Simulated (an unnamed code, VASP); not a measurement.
TiMo9 at 2 levels of theory: results, times and hardware

The system is a slab of composition TiMo9. A relaxation of the atoms at the r²SCAN level (10 atoms, 12×8×1 k mesh) took 4.3 min in the unnamed code, on 4 threads of an Intel Xeon 6975P-C (Granite Rapids).

Starting cell: 10 atoms, edges of 3.151, 4.456 and 20.912 Å, angles of 90°. Relaxation of the atoms, computed with the unnamed code. Further output: fields on a grid. Settings: plane waves to 500 eV with PAW (an earlier set); a 12×8×1 k mesh; no spin polarisation. r²SCAN took 4.3 min on 4 threads of an Intel Xeon 6975P-C (Granite Rapids). Result: no gap.

Another structure of this composition: 10 atoms, edges of 3.160, 4.469 and 20.939 Å, angles of 90°. Single point with forces and stress, run with VASP 6.6.1. Settings: plane waves to 400 eV with PAW (Mo_sv, Ti_sv); a 12×8×1 k mesh; no spin polarisation; PBE. Result: no gap, largest force 0.032 eV/Å.

The r²SCAN run was launched with:
    dft run input.yaml --threads 4 --pin off --max-ram 10240MiB --backend cpu --events-out ev --progress --plain --runs-dir out

Times are wall-clock times, each measured once on a shared host, where other jobs can slow it. The times of the unnamed code are those of a development build of December 2026. The results hold for the settings shown, and need not be converged.
